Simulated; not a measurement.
# What HF and r²SCAN cost for GaPNH5

GaPNH5 has 8 atoms, and is taken here as neutral and with spin multiplicity 1. A run at the r²SCAN-D4/def2-SVP level (89 basis functions) finished in 1.8 s, on 2 threads of an Arm Neoverse V1.

Neighbour distances: Ga–P 2.75 Å, P–N 1.69 Å, P–H 1.40 to 1.41 Å, N–H 1.02 Å. No bond of normal length joins GaPNH4 and H, which come within 2.00 Å. Single points, run with an electronic-structure code. Each one ran with 2 threads of an Arm Neoverse V1.
- r²SCAN-D4 (def2-SVP, 89 functions; no search from other starts): 1.8 s; energy −2323.44686 hartree
- HF (STO-3G, 37 functions): 0.93 s; energy −2294.27667 hartree

No ratio is drawn from the two times, since the runs differ in settings.

The r²SCAN-D4/def2-SVP run was launched with `dft run input.yaml --threads 2 --pin off --max-ram 4350MiB --events-out events.jsonl --progress --plain --runs-dir runs`.

Each time is the wall time of a single run on a shared host, where other jobs can slow it. The program was a development build of December 2026, and later builds may differ in speed. Unless noted, its times include a search for a lower state from other starts. The results hold for the settings shown, and need not be converged.
